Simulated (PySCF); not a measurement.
What BLYP and PBE0 cost for SmN3H9

SmN3H9 has 13 atoms, and is taken here with a charge of +3 and with spin multiplicity 1. A run at the PBE0 level (120 basis functions) needed 7.1 s in PySCF, on 2 threads of an Intel Xeon 6975P-C (Granite Rapids), building on an earlier run. Every run below took under a minute.

Neighbour distances: Sm–N 2.48 Å, N–H 1.04 Å. Single points with forces, computed with PySCF 2.14.0. Settings: Sm lcecp-1-SVP with ECP51, N def2-SVP, H def2-SVP (120 functions); density fitting; 5 f electrons in the core, outside the multiplicity; started from an earlier run. Each one ran with 2 threads of an Intel Xeon 6975P-C (Granite Rapids).

Method  Energy (hartree)  HOMO–LUMO gap (eV)  Wall time
BLYP    −203.14847        5.36                7.4 s
r²SCAN  −203.16597        6.33                11 s
HF      −201.82013        14.93               2.6 s
PBE0    −203.04988        7.95                7.1 s

No ratio to BLYP is drawn for r²SCAN or PBE0, because of a start from an earlier run.

The PBE0 run was launched with:
    OMP_NUM_THREADS=2 python run.py

Times are wall-clock times, each measured once on a host shared with other jobs, which makes it rough. The results hold for the settings shown, and need not be converged.
